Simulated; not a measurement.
# What PBE and r²SCAN cost for RuPt3

The system is a crystal of composition RuPt3. A run at the r²SCAN level (4 atoms, 12×12×6 k mesh) finished in 56 s, on 1 thread of an Intel Xeon Platinum 8259CL (Cascade Lake). Every run below took under five minutes.

Cell: 4 atoms, space group P4/mmm, edges of 2.774, 2.774 and 7.884 Å, angles of 90°, 15.16 Å³ per atom. Single points with forces and stress, computed with an electronic-structure code. Settings: a 12×12×6 k mesh; no spin polarisation. Hardware for each run: 1 thread of an Intel Xeon Platinum 8259CL (Cascade Lake).
- PBE (plane waves to 420 eV with PAW; started from an earlier run; also bands on a path, DOS, Bader charges, populations and fields on a grid): 72 s; no gap, pressure 0.0 GPa, largest force 0.001 eV/Å
- r²SCAN (plane waves to 500 eV with PAW): 56 s; no gap, pressure −5.9 GPa, largest force 0.082 eV/Å

No cost ratio is given, since the runs differ in settings.

The r²SCAN run was launched with `dft run input.yaml --threads 1 --pin off --max-ram 2560MiB --backend cpu --events-out ev --progress --plain --runs-dir out`.

Times are wall-clock times, each measured once on a host shared with other jobs, which makes it rough. The program was a development build of December 2026, and later builds may differ in speed. Results belong to these settings; their convergence is not shown here.
